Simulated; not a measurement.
# Timings for CH6N2OSi: PBE, CCSD(T) and more

CH6N2OSi (SMILES NC(O)=N[SiH3]) has 11 atoms, and is taken here as neutral and with spin multiplicity 1. A run at the CCSD(T)/def2-TZVPP level (250 basis functions) finished in 2.6 min, on 4 threads of an Arm Neoverse V1. Every run below took under five minutes.

Neighbour distances include: Si–N 1.70 Å, C–O 1.35 Å, C–N 1.27 to 1.36 Å, Si–H 1.49 to 1.50 Å. Single points, computed with an electronic-structure code. Hardware for each run: 4 threads of an Arm Neoverse V1.

| Method | Basis | Energy (hartree) | Correlation energy (hartree) | HOMO–LUMO gap (eV) | Dipole (D) | Wall time | Notes |
| --- | --- | --- | --- | --- | --- | --- | --- |
| PBE-D4 | def2-TZVPP (250 functions) | −515.66767 | – | 5.71 | 2.20 | 2.4 s | also forces |
| r²SCAN-D4 | def2-TZVPP (250 functions) | −515.92811 | – | 6.35 | 2.24 | 4.7 s | also forces |
| B3LYP-D4 | def2-TZVPP (250 functions) | −516.11054 | – | 7.34 | 2.17 | 4.2 s | also forces |
| PBE0-D4 | def2-TZVPP (250 functions) | −515.70220 | – | 7.87 | – | 2.6 s |  |
| ωB97X-V | def2-TZVPP (250 functions) | −515.95320 | – | 12.14 | – | 7.5 s |  |
| B2PLYP | def2-TZVPP (250 functions) | −515.78223 | – | – | – | 5.5 s | 9 frozen orbitals |
| MP2 | def2-QZVPP (478 functions) | −515.21523 | −0.99810 | – | – | 22 s | 9 frozen orbitals |
| CCSD(T) | def2-TZVPP (250 functions) | −515.19748 | −1.00002 | – | – | 2.6 min | 9 frozen orbitals |

With matching settings and hardware, r²SCAN-D4/def2-TZVPP took about 2.0 times as long as PBE-D4/def2-TZVPP, and B3LYP-D4/def2-TZVPP about 1.7 times. No ratio to PBE-D4/def2-TZVPP is drawn for the other higher levels, since the runs differ in settings.

The CCSD(T)/def2-TZVPP run was launched with `dft run in.yaml --threads 4 --pin off --events-out ev --progress --plain --max-ram 10444MiB`.

Each time is the wall time of a single run on a host shared with other jobs, which makes it rough. The times of the program are those of a development build of December 2026. Unless noted, its times include a search for a lower state from other starts. The results hold for the settings shown, and need not be converged.
